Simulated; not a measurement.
# What PBEsol and HSE06 cost for Zn31S32

The system is a supercell of composition Zn31S32 with a charge of −1 per cell. A run at the HSE06 level (63 atoms, 1×1×1 shifted k mesh) needed 95 s, on one NVIDIA H100 GPU and 4 threads of an AMD EPYC 7R13 (Zen 3).

Cell: 63 atoms, edges of 10.713 Å, angles of 90°, 19.51 Å³ per atom. Single point with forces, populations and analysis of states, computed with an electronic-structure code. Settings: plane waves to 420 eV with PAW; a 1×1×1 shifted k mesh; spin-polarised; symmetry off. HSE06 took 95 s on one NVIDIA H100 GPU and 4 threads of an AMD EPYC 7R13 (Zen 3). Result: largest force 0.111 eV/Å.

At one k point in this cell, the results of HSE06 may be off.

Starting cell: 63 atoms, edges of 10.713 Å, angles of 90°, 19.51 Å³ per atom. Its atoms' positions may differ from those above. Relaxation of the atoms, computed with an electronic-structure code. Further output: populations. Settings: plane waves to 420 eV with PAW; a 1×1×1 shifted k mesh; spin-polarised; symmetry off. PBEsol took 9.4 s on one NVIDIA H100 GPU and 4 threads of an AMD EPYC 7R13 (Zen 3). Result: no gap, net moment 1.00 μB.

The HSE06 run was launched with `dft run in.yaml --threads 4 --pin off --max-ram 42750MiB --runs-dir r --events-out ev --progress --plain --backend cuda --devices 0, --max-vram 37GiB`.

Times are wall-clock times, each measured once on a shared host, where other jobs can slow it. Other jobs may have used the GPU too. The program was a development build of December 2026, and later builds may differ in speed. With spin, its times can include a search for a lower state. The 1×1×1 mesh is coarse, and a denser one would cost more. Results belong to these settings; their convergence is not shown here.
